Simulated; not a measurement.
# CH2GeNSb at 2 levels of theory: results, times and hardware

CH2GeNSb (SMILES [CH]12[N]3[GeH]1[Sb]23) has 6 atoms, and is taken here as neutral and with spin multiplicity 1. A run at the r²SCAN-D4/def2-SVP level (96 basis functions) finished in 2.4 s, on 1 thread of an Intel Xeon Platinum 8488C (Sapphire Rapids). Every run below took under ten seconds.

Neighbour distances include: Ge–Sb 2.65 Å, Sb–N 2.35 Å, C–Sb 2.07 Å, Ge–N 1.99 Å. Single points, computed with an electronic-structure code. Each one ran with 1 thread of an Intel Xeon Platinum 8488C (Sapphire Rapids).
- r²SCAN-D4 (def2-SVP, 96 functions; no search from other starts; core potential): 2.4 s; energy −2410.93370 hartree
- HF (STO-3G, 57 functions): 1.4 s; energy −8395.27599 hartree

No cost ratio is given, since the runs differ in settings.

The r²SCAN-D4/def2-SVP run was launched with `dft run input.yaml --threads 1 --pin off --max-ram 2610MiB --events-out events.jsonl --progress --plain --runs-dir runs`.

Each time is the wall time of a single run on a shared host, where other jobs can slow it. The program was a development build of December 2026, and later builds may differ in speed. Unless noted, its times include a search for a lower state from other starts. Results belong to these settings; their convergence is not shown here.
